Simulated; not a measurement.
# How long does LC-ωPBE take for C2H6FNSi?

C2H6FNSi has 11 atoms, and is taken here with a charge of +1 and with spin multiplicity 2. A run at the LC-ωPBE/def2-mTZVPP level (143 basis functions) finished in 2.0 s, on 4 threads of an Intel Xeon 6975P-C (Granite Rapids). Every run below took under a minute.

Neighbour distances include: Si–N 1.73 Å, C–F 1.36 Å, C–N 1.24 Å, C–C 1.48 Å. Single points, computed with an electronic-structure code. Settings: unrestricted. Each run used 4 threads of an Intel Xeon 6975P-C (Granite Rapids).
- wPBEh (ANO-RCC-VTZP, 238 functions): 47 s; energy −524.08780 hartree
- LC-ωPBE (def2-mTZVPP, 143 functions; density fitting; also forces): 2.0 s; energy −523.40344 hartree

No ratio is drawn from the two times, since the runs differ in settings.

The LC-ωPBE/def2-mTZVPP run was launched with `dft run in.yaml --threads 4 --pin off --events-out ev --progress --plain --max-ram 10444MiB`.

Times are wall-clock times, each measured once on a shared host, where other jobs can slow it. The program was a development build of December 2026, and later builds may differ in speed. Unless noted, its times include a search for a lower state from other starts. The results hold for the settings shown, and need not be converged.
